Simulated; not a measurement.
# How long does CCSD(T) take for SiNH2SeF?

SiNH2SeF (SMILES N[Si](F)=[Se]) has 6 atoms, and is taken here as neutral and with spin multiplicity 1. A run at the CCSD(T)/def2-TZVP level (159 basis functions) needed 15 s, on 2 threads of an Intel Xeon 6975P-C (Granite Rapids). Every run below took under a minute.

Neighbour distances: Si–Se 2.07 Å, Si–F 1.62 Å, Si–N 1.69 Å, N–H 1.01 to 1.02 Å. Single points, computed with an electronic-structure code. Each run used 2 threads of an Intel Xeon 6975P-C (Granite Rapids).

| Method | Basis | Energy (hartree) | Correlation energy (hartree) | HOMO–LUMO gap (eV) | Dipole (D) | Wall time | Notes |
| --- | --- | --- | --- | --- | --- | --- | --- |
| PBE0 | def2-TZVPD (195 functions) | −2846.49018 | – | 5.79 | 3.88 | 3.3 s | also forces |
| CCSD(T) | def2-TZVP (159 functions) | −2844.91112 | −0.87087 | – | – | 15 s | 16 frozen orbitals |

No cost ratio is given, since the runs differ in settings.

Another geometry was used too. Neighbour distances: Si–Se 2.09 Å, Si–F 1.60 Å, Si–N 1.69 Å, N–H 1.00 to 1.01 Å. Single point, computed with an electronic-structure code. Settings: def2-SVP (88 functions); no search from other starts. r²SCAN-D4 took 0.68 s on 2 threads of an Intel Xeon 6975P-C (Granite Rapids). Result: energy −2846.35376 hartree, HOMO–LUMO gap 4.62 eV.

The CCSD(T)/def2-TZVP run was launched with `dft run input.yaml --threads 2 --pin off --max-ram 4350MiB --events-out events.jsonl --progress --plain --runs-dir runs`.

Times are wall-clock times, each measured once on a shared host, where other jobs can slow it. The program was a development build of December 2026, and later builds may differ in speed. Unless noted, its times include a search for a lower state from other starts. Results belong to these settings; their convergence is not shown here.
